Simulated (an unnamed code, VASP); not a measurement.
# Rb2SiTe3: results and run times by method

The system is a crystal of composition Rb2SiTe3. A relaxation of cell and atoms at the r²SCAN+rVV10 level (6 atoms, 6×6×6 k mesh) finished in 4.1 min in the unnamed code, on 2 threads of an AMD EPYC 7R13 (Zen 3).

Starting cell: 6 atoms, space group Imm2, edges of 9.066 Å, angles of 152.8°, 61.9° and 125.6°, 45.85 Å³ per atom. Relaxation of cell and atoms, run with the unnamed code. Settings: plane waves to 500 eV with PAW; a 6×6×6 k mesh; no spin polarisation. r²SCAN+rVV10 took 4.1 min on 2 threads of an AMD EPYC 7R13 (Zen 3). Result: relaxed volume 46.10 Å³/atom, gap 0.18 eV.

The cell is the same as at the start above. Single point with forces and stress, run with VASP 6.6.1. Settings: plane waves to 500 eV with PAW (Rb_sv, Si, Te); a 6×6×6 k mesh; no spin polarisation; PBEsol. Result: no gap, pressure 0.1 GPa, largest force 0.051 eV/Å.

The r²SCAN+rVV10 run was launched with `dft run input.yaml --threads 2 --pin off --max-ram 20275MiB --backend cpu --events-out ev --progress --plain --runs-dir out`.

Times are wall-clock times, each measured once on a host shared with other jobs, which makes it rough. The unnamed code was a development build of December 2026, and later builds may differ in speed. Gaps are read on the k mesh, which can miss the band edges. The results hold for the settings shown, and need not be converged.
